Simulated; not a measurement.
How long does HSE06 take for InSi23O48?

The system is a supercell of composition InSi23O48. A relaxation of the atoms at the HSE06 level (72 atoms, 1×1×1 shifted k mesh) took 2.1 min, on one NVIDIA GB200 GPU and 8 threads of an Arm Neoverse V2. Every run below took under five minutes.

Starting cell: 72 atoms, edges of 9.902, 9.902 and 10.886 Å, angles of 90°, 90° and 120°, 12.84 Å³ per atom. Relaxation of the atoms, computed with an electronic-structure code. Further output: populations and analysis of states. Settings: plane waves to 420 eV with PAW; a 1×1×1 shifted k mesh; spin-polarised; symmetry off. HSE06 took 2.1 min on one NVIDIA GB200 GPU and 8 threads of an Arm Neoverse V2. Result: gap 1.68 eV, net moment 1.00 μB.

Starting cell: 72 atoms, edges of 9.902, 9.902 and 10.886 Å, angles of 90°, 90° and 120°, 12.84 Å³ per atom. Its atoms' positions may differ from those above. Relaxation of the atoms, computed with an electronic-structure code. Further output: populations. Settings: plane waves to 420 eV with PAW; a 1×1×1 shifted k mesh; spin-polarised; symmetry off. PBEsol took 7.8 s on one NVIDIA GB200 GPU and 8 threads of an Arm Neoverse V2. Result: gap 0.02 eV, net moment 1.00 μB.

The HSE06 run was launched with:
    dft run in.yaml --threads 8 --pin off --max-ram 118750MiB --runs-dir r --events-out ev --progress --plain --backend cuda --devices 0, --max-vram 170GiB

Times are wall-clock times, each measured once on a shared host, where other jobs can slow it. Other jobs may have used the GPU too. The times of the program are those of a development build of December 2026. With spin, its times can include a search for a lower state. Gaps lie between the cell's highest filled and lowest empty level on the k mesh. The 1×1×1 mesh is coarse, and a denser one would cost more. The results hold for the settings shown, and need not be converged.
